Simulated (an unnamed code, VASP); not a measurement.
# How long does r²SCAN take for LiCaH3?

The system is a crystal of composition LiCaH3. A run at the r²SCAN-D4 level (10 atoms, 5×5×5 k mesh) took 6.7 min in VASP, with 1 MPI rank on an Intel Xeon Platinum 8259CL (Cascade Lake).

Cell: 10 atoms, space group R-3c, edges of 5.120 Å, angles of 61.2°, 9.74 Å³ per atom. Single points with forces and stress, computed with VASP 6.6.1. Settings: no spin polarisation.
- PBE (plane waves to 750 eV with PAW (Ca_sv, H, Li_sv); 4×4×4 mesh): 50 s with 1 MPI rank on an AMD EPYC 7R13 (Zen 3); gap 2.53 eV, pressure 0.1 GPa, largest force 0.016 eV/Å
- r²SCAN-D4 (plane waves to 520 eV with PAW (Ca_sv, H, Li_sv); 5×5×5 mesh; also fields on a grid): 6.7 min with 1 MPI rank on an Intel Xeon Platinum 8259CL (Cascade Lake); gap 3.00 eV, largest force 0.017 eV/Å

No cost ratio is given, since the runs differ in hardware and settings. The time of r²SCAN-D4 includes a first step with PBE, which took 97 s.

Starting cell: 10 atoms, space group R-3c, edges of 5.061 Å, angles of 60.9°, 9.35 Å³ per atom. Relaxation of cell and atoms, computed with the unnamed code. Further output: fields on a grid. Settings: plane waves to 500 eV with PAW; a 6×6×6 k mesh; no spin polarisation; r²SCAN+rVV10. Result: relaxed volume 9.60 Å³/atom, gap 3.00 eV.

Each step of the r²SCAN-D4 run was launched with `mpirun -np 1 vasp_std > vasp.out`.

Times are wall-clock times, each measured once on a host shared with other jobs, which makes it rough. The unnamed code was a development build of December 2026. Gaps are read on the k mesh, which can miss the band edges. Results belong to these settings; their convergence is not shown here.
